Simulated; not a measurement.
# What PBE and HSE06 cost for KH

The system is a periodic cell of composition KH. A run at the HSE06 level (4 atoms, 6×6×4 k mesh) finished in 25 min, on 1 thread of an Arm Neoverse N1.

Cell: 4 atoms, edges of 4.214, 4.214 and 6.969 Å, angles of 90.3°, 90.3° and 60.1°, 26.81 Å³ per atom. Single points with forces and stress, run with an electronic-structure code. Settings: plane waves to 420 eV with PAW; a 6×6×4 k mesh; no spin polarisation. Each one ran with 1 thread of an Arm Neoverse N1.

| Method | Gap (eV) | Pressure (GPa) | Wall time | Notes |
| --- | --- | --- | --- | --- |
| PBE | 3.20 | 0.0 | 11 s |  |
| HSE06 | 4.18 | −0.1 | 25 min | also bands on a path, DOS, populations and fields on a grid |

No ratio is drawn from the two times, since the runs differ in settings. From PBE to HSE06 the gap goes from 3.20 to 4.18 eV.

The HSE06 run was launched with `dft run input.yaml --threads 1 --pin off --max-ram 3072MiB --backend cpu --events-out ev --progress --plain --runs-dir out`.

Each time is the wall time of a single run on a shared host, where other jobs can slow it. The program was a development build of December 2026, and later builds may differ in speed. Gaps are read on the k mesh, which can miss the band edges. The results hold for the settings shown, and need not be converged.
